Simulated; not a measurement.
# What HF and r²SCAN cost for C3H8FO

C3H8FO (SMILES C[OH+]C(C)F) has 13 atoms, and is taken here with a charge of +1 and with spin multiplicity 1. A run at the r²SCAN-D4/def2-SVP level (110 basis functions) took 1.9 s, on 2 threads of an Arm Neoverse V1. Every run below took under ten seconds.

Neighbour distances include: C–F 1.34 Å, C–O 1.45 to 1.50 Å, C–C 1.50 Å, O–H 0.99 Å. Single points, computed with an electronic-structure code. Each run used 2 threads of an Arm Neoverse V1.
- r²SCAN-D4 (def2-SVP, 110 functions; no search from other starts): 1.9 s; energy −293.51222 hartree
- HF (STO-3G, 33 functions): 0.14 s; energy −288.56147 hartree

No cost ratio is given, since the runs differ in settings.

The r²SCAN-D4/def2-SVP run was launched with `dft run input.yaml --threads 2 --pin off --max-ram 4350MiB --events-out events.jsonl --progress --plain --runs-dir runs`.

Each time is the wall time of a single run on a host shared with other jobs, which makes it rough. The times of the program are those of a development build of December 2026. Unless noted, its times include a search for a lower state from other starts. The results hold for the settings shown, and need not be converged.
